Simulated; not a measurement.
CH6LiSi: results and run times by method

CH6LiSi has 9 atoms, and is taken here with a charge of +1 and with spin multiplicity 1. A run at the CCSD(T)/def2-TZVPPD level (209 basis functions) finished in 38 s, on 2 threads of an Arm Neoverse V1. Every run below took under a minute.

Neighbour distances: Si–C 1.92 Å, Li–C 2.13 Å, Si–H 1.48 Å, C–H 1.10 Å. Single points, computed with an electronic-structure code. Hardware for each run: 2 threads of an Arm Neoverse V1.

Method     Basis                        Energy (hartree)  Correlation energy (hartree)  Wall time  Notes
PBE-D4     def2-TZVPPD (209 functions)  −338.29608        –                             2.3 s
revPBE-D4  def2-TZVPPD (209 functions)  −338.47495        –                             2.2 s
B97M-V     def2-TZVPPD (209 functions)  −338.48957        –                             11 s
r²SCAN-D4  def2-TZVPPD (209 functions)  −338.47956        –                             4.5 s
HF         STO-3G (25 functions)        −333.68073        –                             0.10 s
B3LYP-D4   def2-TZVPPD (209 functions)  −338.58087        –                             3.6 s
HSE06-D4   def2-TZVPPD (209 functions)  −338.33269        –                             3.5 s
ωB97M-V    def2-TZVPPD (209 functions)  −338.46875        –                             11 s
B2PLYP     def2-TZVPPD (209 functions)  −338.36798        –                             5.5 s      6 frozen orbitals
MP2        def2-QZVPPD (372 functions)  −337.96333        −0.37104                      16 s       6 frozen orbitals
CCSD(T)    def2-TZVPPD (209 functions)  −337.98659        −0.40588                      38 s       6 frozen orbitals

On like hardware and at like settings, ωB97M-V/def2-TZVPPD took about 4.7 times as long as PBE-D4/def2-TZVPPD, B2PLYP/def2-TZVPPD about 2.4 times and CCSD(T)/def2-TZVPPD about 17 times. No ratio to PBE-D4/def2-TZVPPD is drawn for MP2/def2-QZVPPD, since the runs differ in settings.

The CCSD(T)/def2-TZVPPD run was launched with:
    dft run in.yaml --threads 2 --pin off --events-out ev --progress --plain --max-ram 5222MiB

Times are wall-clock times, each measured once on a host shared with other jobs, which makes it rough. The times of the program are those of a development build of December 2026. Unless noted, its times include a search for a lower state from other starts. Results belong to these settings; their convergence is not shown here.
